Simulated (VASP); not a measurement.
# Timings for Ba8P3Cl4: PBEsol and r²SCAN

The system is a supercell of composition Ba8P3Cl4. A run at the r²SCAN level (15 atoms, 3×3×3 k mesh) needed 20 min in VASP, with 1 MPI rank on an Intel Xeon.

Cell: 15 atoms, edges of 9.139 Å, angles of 60.3°, 36.20 Å³ per atom. Single points with forces and stress, computed with VASP 6.6.1. Settings: a 3×3×3 k mesh; no spin polarisation.
- PBEsol (plane waves to 400 eV with PAW (Ba_sv, Cl, P)): 5.2 min with 1 MPI rank on an AMD EPYC (Zen 5); no gap, pressure 3.8 GPa, largest force 11.521 eV/Å
- r²SCAN (plane waves to 440 eV with PAW (Ba_sv, Cl, P)): 20 min with 1 MPI rank on an Intel Xeon; no gap, pressure 5.5 GPa, largest force 11.986 eV/Å

No ratio is drawn from the two times, since the runs differ in hardware and settings. The forces show that the atoms are well away from equilibrium. The time of r²SCAN includes a first step with PBE, which took 6.5 min.

Each step of the r²SCAN run was launched with `mpirun -np 1 vasp_std > vasp.out`.

Each time is the wall time of a single run on a host shared with other jobs, which makes it rough. Results belong to these settings; their convergence is not shown here.
